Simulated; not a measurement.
# Timings for C2HF2MgO: HF and r²SCAN

C2HF2MgO has 7 atoms, and is taken here with a charge of +1 and with spin multiplicity 1. A run at the r²SCAN-D4/def2-SVP level (93 basis functions) finished in 1.6 s, on 2 threads of an Intel Xeon at 2.7 GHz.

Neighbour distances include: Mg–O 2.23 Å, Mg–C 2.11 to 2.53 Å, C–F 1.33 Å, C–O 1.19 Å. Single points, run with an electronic-structure code. Hardware for each run: 2 threads of an Intel Xeon at 2.7 GHz.
- r²SCAN-D4 (def2-SVP, 93 functions; no search from other starts): 1.6 s; energy −550.95970 hartree
- HF (STO-3G, 35 functions): 0.23 s; energy −542.25994 hartree

No ratio is drawn from the two times, since the runs differ in settings.

The r²SCAN-D4/def2-SVP run was launched with `dft run input.yaml --threads 2 --pin off --max-ram 4350MiB --events-out events.jsonl --progress --plain --runs-dir runs`.

Times are wall-clock times, each measured once on a host shared with other jobs, which makes it rough. The program was a development build of December 2026, and later builds may differ in speed. Unless noted, its times include a search for a lower state from other starts. The results hold for the settings shown, and need not be converged.
